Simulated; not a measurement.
The cost of calculations on Zr3Sb

The system is a crystal of composition Zr3Sb. A relaxation of cell and atoms at the r²SCAN level (4 atoms, 4×4×4 k mesh) needed 33 s, on 1 thread of an Arm Neoverse V2. Every run below took under a minute.

Starting cell: 4 atoms, space group Pm-3m, edges of 4.513 Å, angles of 90°, 22.98 Å³ per atom. Relaxations of cell and atoms, computed with an electronic-structure code. Settings: a 4×4×4 k mesh; no spin polarisation. Hardware for each run: 1 thread of an Arm Neoverse V2.

Method  Basis        Relaxed volume (Å³/atom)  Gap (eV)  Wall time
PBE     PAW, 420 eV  22.13                     none      7.7 s
r²SCAN  PAW, 500 eV  21.96                     none      33 s

No ratio is drawn from the two times, since the runs differ in settings.

The r²SCAN run was launched with:
    dft run input.yaml --threads 1 --pin off --max-ram 2560MiB --backend cpu --events-out ev --progress --plain --runs-dir out

Each time is the wall time of a single run on a host shared with other jobs, which makes it rough. The program was a development build of December 2026, and later builds may differ in speed. The results hold for the settings shown, and need not be converged.
